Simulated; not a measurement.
# Au3H4: results and run times by method

Au3H4 has 7 atoms, and is taken here as neutral and with spin multiplicity 2. A run at the CCSD(T)/def2-SVP level (116 basis functions) finished in 3.3 min, on 4 threads of an Arm Neoverse V2, building on an earlier run.

Neighbour distances: Au–Au 2.66 Å, Au–H 1.59 to 1.84 Å. Single points, run with an electronic-structure code. Settings: unrestricted; no search from other starts; core potential. Each run used 4 threads of an Arm Neoverse V2.

| Method | Basis | Energy (hartree) | Correlation energy (hartree) | Dipole (D) | Wall time | Notes |
| --- | --- | --- | --- | --- | --- | --- |
| PBE-D4 | def2-TZVP (144 functions) | −409.74211 | – | – | 2.7 s | started from an earlier run |
| revPBE-D4 | def2-TZVP (144 functions) | −409.89041 | – | – | 2.7 s | started from an earlier run |
| r²SCAN-D4 | def2-TZVP (144 functions) | −409.79575 | – | – | 6.0 s | started from an earlier run |
| HF | def2-SVP (116 functions) | −406.58802 | – | 9.56 | 1.9 s | also forces |
| B3LYP-D4 | def2-TZVP (144 functions) | −409.76924 | – | – | 3.7 s | started from an earlier run |
| HSE06-D4 | def2-TZVP (144 functions) | −409.58552 | – | – | 4.2 s | started from an earlier run |
| PBE0-D4 | def2-TZVP (144 functions) | −409.58651 | – | – | 4.0 s | started from an earlier run |
| B2PLYP | def2-TZVP (144 functions) | −408.99577 | – | – | 6.0 s | no frozen orbitals; started from an earlier run |
| MP2 | def2-TZVP (144 functions) | −408.00153 | −1.38009 | – | 3.3 s | no frozen orbitals; started from an earlier run |
| RPA@PBE | def2-TZVP (144 functions) | −408.36024 | −1.81744 | – | 6.0 s | no frozen orbitals; started from an earlier run |
| CCSD(T) | def2-SVP (116 functions) | −407.74041 | −1.15239 | – | 3.3 min | no frozen orbitals; started from an earlier run |

No ratio to PBE-D4/def2-TZVP is drawn for the higher levels, because of different settings or a start from an earlier run. The T1 diagnostic reaches 0.056, so coupled cluster is less dependable here than usual.

The CCSD(T)/def2-SVP run was launched with `dft run in.yaml --threads 4 --pin off --events-out ev --progress --plain --max-ram 3916MiB`.

Each time is the wall time of a single run on a shared host, where other jobs can slow it. The times of the program are those of a development build of December 2026. The results hold for the settings shown, and need not be converged.
